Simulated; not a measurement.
# Timings for BSiNH5: PBE, CCSD(T) and more

BSiNH5 has 8 atoms, and is taken here as neutral and with spin multiplicity 2. A run at the CCSD(T)/def2-TZVPP level (174 basis functions) needed 83 s, on 2 threads of an Arm Neoverse V1. Every run below took under five minutes.

Neighbour distances include: Si–N 1.67 Å, B–Si 2.22 Å, B–N 1.53 Å, Si–H 1.50 to 1.61 Å. Single points, computed with an electronic-structure code. Settings: def2-TZVPP (174 functions); unrestricted. Each run used 2 threads of an Arm Neoverse V1.

| Method | Energy (hartree) | Correlation energy (hartree) | Wall time | Notes |
| --- | --- | --- | --- | --- |
| PBE-D4 | −371.83136 | – | 2.6 s |  |
| r²SCAN-D4 | −372.01719 | – | 6.0 s |  |
| B3LYP-D4 | −372.12880 | – | 3.6 s |  |
| PBE0-D4 | −371.86933 | – | 3.7 s |  |
| ωB97M-V | −372.02060 | – | 13 s |  |
| CCSD(T) | −371.45926 | −0.49072 | 83 s | 7 frozen orbitals |

No ratio to PBE-D4 is drawn for the higher levels, because of different settings or searches for a lower state.

The CCSD(T) run was launched with `dft run in.yaml --threads 2 --pin off --events-out ev --progress --plain --max-ram 4352MiB`.

Times are wall-clock times, each measured once on a shared host, where other jobs can slow it. The times of the program are those of a development build of December 2026. Unless noted, its times include a search for a lower state from other starts. The results hold for the settings shown, and need not be converged.
